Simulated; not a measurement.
# The cost of calculations on CH4GeO2S

CH4GeO2S (SMILES [OH][Ge]1([SH])[CH2][O]1) has 9 atoms, and is taken here as neutral and with spin multiplicity 1. A run at the CCSD(T)/def2-TZVPP level (239 basis functions) finished in 3.7 min, on 4 threads of an Arm Neoverse V1. Every run below took under five minutes.

Neighbour distances include: Ge–S 2.20 Å, Ge–O 1.76 to 1.80 Å, Ge–C 1.88 Å, C–O 1.46 Å. Single points, computed with an electronic-structure code. Each one ran with 4 threads of an Arm Neoverse V1.

| Method | Basis | Energy (hartree) | Correlation energy (hartree) | HOMO–LUMO gap (eV) | Dipole (D) | Wall time | Notes |
| --- | --- | --- | --- | --- | --- | --- | --- |
| LDA | def2-TZVPP (239 functions) | −2660.30115 | – | 3.73 | – | 1.3 s |  |
| revPBE-D4 | def2-TZVPP (239 functions) | −2665.99413 | – | 3.84 | – | 2.1 s |  |
| B97M-V | def2-TZVPP (239 functions) | −2665.72866 | – | 4.39 | – | 11 s |  |
| r²SCAN-D4 | def2-TZVPP (239 functions) | −2666.13616 | – | 4.26 | 3.19 | 6.0 s | also forces |
| HF | def2-TZVPD (253 functions) | −2662.91643 | – | – | 3.81 | 5.0 s | also forces |
| HSE06-D4 | def2-TZVPP (239 functions) | −2665.64644 | – | 5.21 | – | 4.0 s |  |
| PBE0-D4 | def2-TZVPP (239 functions) | −2665.66207 | – | 5.98 | – | 3.6 s |  |
| ωB97X-V | def2-TZVPP (239 functions) | −2665.94801 | – | 10.39 | – | 8.5 s |  |
| PBE-QIDH | def2-TZVPP (239 functions) | −2665.21699 | – | – | – | 6.5 s | 17 frozen orbitals |
| MP2 | def2-QZVPP (450 functions) | −2664.38045 | −1.40155 | – | – | 24 s | 17 frozen orbitals |
| RPA@PBE | def2-TZVPP (239 functions) | −2664.50357 | −1.66853 | – | – | 6.5 s | 17 frozen orbitals |
| CCSD(T) | def2-TZVPP (239 functions) | −2664.05634 | −1.14002 | – | – | 3.7 min | 17 frozen orbitals |

With matching settings and hardware, PBE-QIDH/def2-TZVPP took about 5.0 times as long as LDA/def2-TZVPP, RPA@PBE/def2-TZVPP about 5.0 times and CCSD(T)/def2-TZVPP about 170 times. No ratio to LDA/def2-TZVPP is drawn for r²SCAN-D4/def2-TZVPP or MP2/def2-QZVPP, since the runs differ in settings.

The CCSD(T)/def2-TZVPP run was launched with `dft run in.yaml --threads 4 --pin off --events-out ev --progress --plain --max-ram 10444MiB`.

Times are wall-clock times, each measured once on a host shared with other jobs, which makes it rough. The times of the program are those of a development build of December 2026. Unless noted, its times include a search for a lower state from other starts. The results hold for the settings shown, and need not be converged.
